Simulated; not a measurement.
# How long does CCSD(T) take for CH3ClO2Si?

CH3ClO2Si (SMILES O=C[SiH](O)Cl) has 8 atoms, and is taken here as neutral and with spin multiplicity 1. A run at the CCSD(T)/def2-TZVPP level (219 basis functions) needed 77 s, on 2 threads of an Intel Xeon Platinum 8581C (Emerald Rapids).

Neighbour distances include: Si–Cl 2.05 Å, Si–O 1.62 Å, Si–C 1.92 Å, C–O 1.21 Å. Single points, run with an electronic-structure code. Hardware for each run: 2 threads of an Intel Xeon Platinum 8581C (Emerald Rapids).

| Method | Basis | Energy (hartree) | Correlation energy (hartree) | HOMO–LUMO gap (eV) | Dipole (D) | Wall time | Notes |
| --- | --- | --- | --- | --- | --- | --- | --- |
| BLYP-D4 | def2-TZVPP (219 functions) | −940.21475 | – | 2.89 | – | 1.8 s |  |
| revPBE-D4 | def2-TZVPP (219 functions) | −940.05312 | – | 2.86 | – | 1.8 s |  |
| B97M-V | def2-TZVPP (219 functions) | −939.99997 | – | 3.51 | – | 7.0 s |  |
| r²SCAN-D4 | def2-TZVPP (219 functions) | −940.08933 | – | 3.28 | 1.25 | 3.6 s | also forces |
| HSE06-D4 | def2-TZVPP (219 functions) | −939.74044 | – | 4.65 | – | 2.9 s |  |
| PBE0-D4 | def2-TZVPP (219 functions) | −939.76364 | – | 5.44 | – | 2.5 s |  |
| r²SCANh-D4 | def2-TZVPP (219 functions) | −940.07394 | – | 4.27 | – | 4.2 s |  |
| PBE-QIDH | def2-TZVPP (219 functions) | −939.56359 | – | – | – | 5.5 s | 13 frozen orbitals |
| MP2 | def2-QZVPP (401 functions) | −939.00404 | −1.00478 | – | – | 18 s | 13 frozen orbitals |
| RPA@PBE | def2-TZVPP (219 functions) | −939.37744 | −1.47437 | – | – | 4.4 s | 13 frozen orbitals |
| CCSD(T) | def2-TZVPP (219 functions) | −938.96720 | −0.99881 | – | – | 77 s | 13 frozen orbitals |

On like hardware and at like settings, PBE-QIDH/def2-TZVPP took about 3.0 times as long as BLYP-D4/def2-TZVPP, RPA@PBE/def2-TZVPP about 2.4 times and CCSD(T)/def2-TZVPP about 43 times. No ratio to BLYP-D4/def2-TZVPP is drawn for r²SCAN-D4/def2-TZVPP or MP2/def2-QZVPP, since the runs differ in settings.

The CCSD(T)/def2-TZVPP run was launched with `dft run in.yaml --threads 2 --pin off --events-out ev --progress --plain --max-ram 4352MiB`.

Times are wall-clock times, each measured once on a host shared with other jobs, which makes it rough. The program was a development build of December 2026, and later builds may differ in speed. Unless noted, its times include a search for a lower state from other starts. The results hold for the settings shown, and need not be converged.
